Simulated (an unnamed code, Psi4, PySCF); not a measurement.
# Timings for SOF2: PBE, CCSD(T) and more

SOF2 (SMILES O=S(F)F) has 4 atoms, and is taken here as neutral and with spin multiplicity 1. A run at the CCSD(T)/def2-mTZVPP level (99 basis functions) finished in 18 s in the unnamed code, on 1 thread of an Arm Neoverse V1.

Neighbour distances: S–F 1.59 Å, S–O 1.42 Å. Single points, computed with the unnamed code. Each one ran with 1 thread of an Arm Neoverse V1.

| Method | Basis | Energy (hartree) | Correlation energy (hartree) | Wall time | Notes |
| --- | --- | --- | --- | --- | --- |
| PBE | STO-3G (24 functions) | −664.08618 | – | 1.4 s |  |
| revPBE | STO-3G (24 functions) | −664.38668 | – | 1.3 s |  |
| r²SCAN | STO-3G (24 functions) | −664.44913 | – | 3.3 s |  |
| HF | STO-3G (24 functions) | −662.83980 | – | 0.16 s |  |
| HSE06 | STO-3G (24 functions) | −664.15284 | – | 1.6 s |  |
| PBE0 | STO-3G (24 functions) | −664.16820 | – | 1.3 s |  |
| ωB97M-V | STO-3G (24 functions) | −664.57088 | – | 23 s |  |
| B2PLYP | STO-3G (24 functions) | −664.04348 | – | 1.7 s | 8 frozen orbitals |
| MP2 | STO-3G (24 functions) | −662.95713 | −0.11733 | 0.18 s | 8 frozen orbitals |
| RPA@PBE | STO-3G (24 functions) | −663.05958 | −0.28359 | 1.9 s | 8 frozen orbitals |
| SC-NEVPT2(10,6) | aug-cc-pVDZ (96 functions) | −671.98210 | – | 14 s |  |
| CCSD(T) | STO-3G (24 functions) | −662.99105 | −0.15124 | 0.28 s | 8 frozen orbitals |
| CCSD(T) | def2-mTZVPP (99 functions) | −672.14660 | −0.81866 | 18 s | 8 frozen orbitals; density fitting |
| CCSDT | STO-3G (24 functions) | −662.99279 | −0.15298 | 0.52 s | 8 frozen orbitals |
| CCSDT(Q) | STO-3G (24 functions) | −662.99324 | −0.15343 | 0.60 s | 8 frozen orbitals |
| CCSDTQ | STO-3G (24 functions) | −662.99298 | −0.15318 | 22 s | 8 frozen orbitals |
| full CI | STO-3G (24 functions) | −662.99277 | – | 1.1 s | 8 frozen orbitals |

On like hardware and at like settings, B2PLYP/STO-3G took about 1.2 times as long as PBE/STO-3G, RPA@PBE/STO-3G about 1.4 times and full CI/STO-3G about 0.76 times. A ratio under one can come from fewer iterations or a quieter host. No ratio to PBE/STO-3G is drawn for some of the others, because of different settings or a very short run. CCSDTQ/STO-3G lies 1.93 millihartree below CCSD(T)/STO-3G.

The geometry is the same as above. Single points, run with PySCF 2.14.0.

| Method | Basis | Energy (hartree) | Correlation energy (hartree) | HOMO–LUMO gap (eV) | Dipole (D) | Notes |
| --- | --- | --- | --- | --- | --- | --- |
| PBE | STO-3G (24 functions) | −664.08618 | – | 5.60 | 1.54 |  |
| r²SCAN | STO-3G (24 functions) | −664.44912 | – | 6.10 | 1.66 |  |
| HF | STO-3G (24 functions) | −662.83980 | – | 16.83 | 2.37 |  |
| B3LYP | STO-3G (24 functions) | −664.49364 | – | 7.70 | 1.73 |  |
| B2PLYP | STO-3G (24 functions) | −664.04348 | – | – | – | 8 frozen orbitals |
| MP2 | STO-3G (24 functions) | −662.95713 | −0.11733 | – | – | 8 frozen orbitals |
| CISD | STO-3G (24 functions) | −662.97497 | −0.13517 | – | – | 8 frozen orbitals |
| G₀W₀@B3LYP | def2-TZVP (130 functions) | – | – | 13.68 | – |  |
| CCSD(T) | STO-3G (24 functions) | −662.99105 | −0.15124 | – | – | 8 frozen orbitals |
| CCSDT | STO-3G (24 functions) | −662.99279 | −0.15298 | – | – | 8 frozen orbitals |

The GW gap is that between quasiparticle levels. CCSDT/STO-3G lies 1.74 millihartree below CCSD(T)/STO-3G.

Neighbour distances at the start: S–F 1.59 Å, S–O 1.42 Å. Geometry optimisations, computed with the unnamed code.

| Method | Basis | Energy (hartree) | Correlation energy (hartree) | Dipole (D) | Wall time | Hardware | Notes |
| --- | --- | --- | --- | --- | --- | --- | --- |
| PBE-D4 | def2-TZVPP (135 functions) | −672.82004 | – | 1.55 | 16 s | 2 threads, Arm Neoverse N1 |  |
| r²SCAN-D4 | def2-TZVPP (135 functions) | −673.09708 | – | 1.57 | 24 s | 2 threads, Arm Neoverse N1 |  |
| B3LYP-D4 | def2-TZVPP (135 functions) | −673.25015 | – | 1.71 | 17 s | 2 threads, Arm Neoverse N1 |  |
| B2PLYP | def2-TZVPP (135 functions) | −672.95873 | – | – | 67 s | 2 threads, Arm Neoverse N1 | 8 frozen orbitals |
| MP2 | def2-TZVPP (135 functions) | −672.29801 | −0.92280 | – | 30 s | 2 threads, Arm Neoverse V1 | 8 frozen orbitals |
| CCSD(T) | cc-pV(T+d)Z | −672.32807 | −0.96146 | – | 11 min | 8 threads, Intel Xeon at 2.5 GHz (Skylake/Cascade Lake) | 8 frozen orbitals |

No ratio to PBE-D4/def2-TZVPP is drawn for the higher levels, because of different hardware or settings or possibly different numbers of steps.

Neighbour distances: S–F 1.59 Å, S–O 1.42 Å. Single points, computed with Psi4 1.11.

| Method | Basis | Energy (hartree) | Correlation energy (hartree) | HOMO–LUMO gap (eV) | Dipole (D) | Notes |
| --- | --- | --- | --- | --- | --- | --- |
| PBE | aug-cc-pVDZ (96 functions) | −672.68030 | – | 5.87 | 1.53 | also forces |
| r²SCAN | aug-cc-pVDZ (96 functions) | −672.95874 | – | 6.38 | 1.59 |  |
| HF | aug-cc-pVDZ (96 functions) | −671.23817 | – | 15.37 | 2.11 | also forces |
| CAM-B3LYP | cc-pVQZ (224 functions) | −673.19241 | – | 11.15 | 1.76 | density fitting |
| DSD-PBEP86 | aug-cc-pVDZ (96 functions) | −672.35936 | – | – | – | 8 frozen orbitals; density fitting for correlation |
| MP2 | pcseg-1 (60 functions) | −671.77981 | −0.70224 | – | – | 8 frozen orbitals |
| MP3 | aug-cc-pVDZ (96 functions) | −671.99195 | −0.75378 | – | – | 8 frozen orbitals |
| CCSD(T) | aug-cc-pVDZ (96 functions) | −672.03191 | −0.79374 | – | – | 8 frozen orbitals |

No ratio to PBE/aug-cc-pVDZ is drawn for the higher levels, since the runs differ in hardware or settings.

The CCSD(T)/def2-mTZVPP run was launched with `dft run in.yaml --threads 1 --pin off --max-ram 2610MiB --events-out events.jsonl --progress --plain --runs-dir runs`.

Times are wall-clock times, each measured once on a shared host, where other jobs can slow it. The unnamed code was a development build of December 2026, and later builds may differ in speed. Unless noted, its times include a search for a lower state from other starts. Results belong to these settings; their convergence is not shown here.
